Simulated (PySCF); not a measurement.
# C3H2NS: results and run times by method

C3H2NS (SMILES [c]1cncs1) has 7 atoms, and is taken here as neutral and with spin multiplicity 2. A run at the PBE0-D3(BJ)/def2-TZVP level (173 basis functions) took 10 s in PySCF, on 1 thread of an AMD EPYC 7B13 (Zen 3). Every run below took under a minute.

Neighbour distances: C–S 1.71 to 1.74 Å, C–N 1.30 to 1.37 Å, C–C 1.36 Å, C–H 1.09 Å. Single points, computed with PySCF 2.14.0 (with in-house routines). Settings: def2-TZVP (173 functions); unrestricted; density fitting. Hardware for each run: 1 thread of an AMD EPYC 7B13 (Zen 3).

| Method | Energy (hartree) | Dipole (D) | Wall time |
| --- | --- | --- | --- |
| BLYP-D3(BJ) | −568.39725 | 0.98 | 14 s |
| BP86-D3(BJ) | −568.49209 | 0.94 | 14 s |
| TPSS-D3(BJ) | −568.50250 | 0.90 | 26 s |
| HF | −566.72796 | 0.82 | 4.2 s |
| PBE0-D3(BJ) | −568.10233 | 1.03 | 10 s |
| ωB97X-D3(BJ) | −568.50281 | 1.09 | 11 s |

On like hardware and at like settings, PBE0-D3(BJ) took about 0.73 times as long as BLYP-D3(BJ). A ratio under one can come from fewer iterations or a quieter host. No ratio to BLYP-D3(BJ) is drawn for TPSS-D3(BJ), since the runs differ in settings. ⟨S²⟩ of the unrestricted determinant reaches 1.14, against 0.75 for a pure spin state.

Each time is the wall time of a single run on a shared host, where other jobs can slow it. Results belong to these settings; their convergence is not shown here.
